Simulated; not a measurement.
# What PBE and r²SCAN cost for Eu4Sb2O

The system is a crystal of composition Eu4Sb2O. A run at the r²SCAN level (7 atoms, 7×7×7 k mesh) finished in 23 s, on 32 threads of an Arm Neoverse N1.

Starting cell: 7 atoms, space group I4/mmm, edges of 9.189 Å, angles of 149.1°, 149.1° and 44.3°, 29.19 Å³ per atom. Relaxations of cell and atoms, computed with an electronic-structure code. Further output: populations. Settings: plane waves to 420 eV with PAW; a 10×10×10 k mesh; spin-polarised. Each run used 8 threads of an Intel Xeon 6975P-C (Granite Rapids).

| Method | Relaxed volume (Å³/atom) | Gap (eV) | Net moment (μB) | Wall time | Notes |
| --- | --- | --- | --- | --- | --- |
| PBE+U | 29.95 | none | 28.00 | 88 s | U = 5 eV on Eu |
| PBEsol | 26.87 | none | 27.99 | 3.3 min | also fields on a grid |

No ratio is drawn from the two times, since the runs differ in settings.

Another cell: 7 atoms, space group I4/mmm, edges of 9.158 Å, angles of 149.1°, 149.1° and 44.3°, 28.90 Å³ per atom. Single point with forces and stress, run with an electronic-structure code. Settings: plane waves to 500 eV with PAW; a 7×7×7 k mesh; spin-polarised. r²SCAN took 23 s on 32 threads of an Arm Neoverse N1. Result: no gap, pressure −0.6 GPa, largest force 0.115 eV/Å, net moment 28.00 μB.

The r²SCAN run was launched with `dft run input.yaml --threads 32 --pin off --max-ram 65536MiB --backend cpu --events-out ev --progress --plain --runs-dir out`.

Times are wall-clock times, each measured once, in some cases on a host shared with other jobs. The program was a development build of December 2026, and later builds may differ in speed. With spin, its times can include a search for a lower state. Some runs may not have reached the lowest state. The results hold for the settings shown, and need not be converged.
